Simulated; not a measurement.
# What PBE and CCSD(T) cost for MgSiH3O

MgSiH3O has 6 atoms, and is taken here as neutral and with spin multiplicity 2. A run at the CCSD(T)/def2-TZVPP level (147 basis functions) needed 89 s, on 2 threads of an Arm Neoverse V2.

Neighbour distances: Si–O 1.61 Å, Mg–O 1.80 Å, Si–H 1.50 Å, Mg–H 1.69 Å. Single points, run with an electronic-structure code. Settings: def2-TZVPP (147 functions); unrestricted. Each one ran with 2 threads of an Arm Neoverse V2.
- PBE-D4: 2.6 s; energy −566.30167 hartree
- r²SCAN-D4: 6.0 s; energy −566.57206 hartree
- B3LYP-D4: 3.5 s; energy −566.71497 hartree
- PBE0-D4: 3.3 s; energy −566.34925 hartree
- ωB97M-V: 13 s; energy −566.59644 hartree
- CCSD(T) (7 frozen orbitals): 89 s; energy −565.82339 hartree, correlation energy −0.58941 hartree

No ratio to PBE-D4 is drawn for the higher levels, because of different settings or searches for a lower state.

The CCSD(T) run was launched with `dft run in.yaml --threads 2 --pin off --events-out ev --progress --plain --max-ram 4352MiB`.

Times are wall-clock times, each measured once on a host shared with other jobs, which makes it rough. The program was a development build of December 2026, and later builds may differ in speed. Unless noted, its times include a search for a lower state from other starts. Results belong to these settings; their convergence is not shown here.
